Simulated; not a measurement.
# C4H4F3N3 at 3 levels of theory: results, times and hardware

C4H4F3N3 (SMILES Nn1cncc1C(F)(F)F) has 14 atoms, and is taken here as neutral and with spin multiplicity 1. A run at the CCSD(T)/def2-SVP level (160 basis functions) took 3.9 min, on 2 threads of an Intel Xeon at 2.5 GHz (Skylake/Cascade Lake). Every run below took under five minutes.

Neighbour distances include: C–F 1.33 to 1.36 Å, N–N 1.39 Å, C–N 1.32 to 1.39 Å, C–C 1.38 to 1.48 Å. Single points, run with an electronic-structure code. Each one ran with 2 threads of an Intel Xeon at 2.5 GHz (Skylake/Cascade Lake).
- MP2 (def2-TZVPP, 366 functions; 10 frozen orbitals): 53 s; energy −617.65708 hartree, correlation energy −1.97680 hartree
- CCSD(T) (def2-SVP, 160 functions; 10 frozen orbitals): 3.9 min; energy −616.59210 hartree, correlation energy −1.64351 hartree

No cost ratio is given, since the runs differ in settings.

Another geometry was used too. Neighbour distances include: C–F 1.34 to 1.35 Å, N–N 1.39 Å, C–N 1.30 to 1.38 Å, C–C 1.37 to 1.48 Å. Single point, run with an electronic-structure code. Settings: def2-SVP (160 functions); no search from other starts. r²SCAN-D4 took 7.2 s on 2 threads of an Intel Xeon at 2.5 GHz (Skylake/Cascade Lake). Result: energy −617.82604 hartree, HOMO–LUMO gap 5.44 eV.

The CCSD(T)/def2-SVP run was launched with `dft run input.yaml --threads 2 --pin off --max-ram 5220MiB --events-out events.jsonl --progress --plain --runs-dir runs`.

Each time is the wall time of a single run on a host shared with other jobs, which makes it rough. The times of the program are those of a development build of December 2026. Unless noted, its times include a search for a lower state from other starts. The results hold for the settings shown, and need not be converged.
